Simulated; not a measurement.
# Timings for C4H6BBrSi: HF and r²SCAN

C4H6BBrSi (SMILES BC1=C(Br)C=C[SiH2]1) has 13 atoms, and is taken here as neutral and with spin multiplicity 1. A run at the r²SCAN-D4/def2-SVP level (150 basis functions) took 6.9 s, on 2 threads of an Arm Neoverse V2. Every run below took under ten seconds.

Neighbour distances include: C–Br 1.91 Å, Si–C 1.89 to 1.90 Å, C–C 1.34 to 1.45 Å, B–C 1.53 Å. Single points, computed with an electronic-structure code. Each one ran with 2 threads of an Arm Neoverse V2.
- r²SCAN-D4 (def2-SVP, 150 functions; no search from other starts): 6.9 s; energy −3043.79896 hartree, HOMO–LUMO gap 3.07 eV
- HF (STO-3G, 58 functions): 0.90 s; energy −3007.71413 hartree

No ratio is drawn from the two times, since the runs differ in settings.

The r²SCAN-D4/def2-SVP run was launched with `dft run input.yaml --threads 2 --pin off --max-ram 5220MiB --events-out events.jsonl --progress --plain --runs-dir runs`.

Times are wall-clock times, each measured once on a shared host, where other jobs can slow it. The program was a development build of December 2026, and later builds may differ in speed. Unless noted, its times include a search for a lower state from other starts. The results hold for the settings shown, and need not be converged.
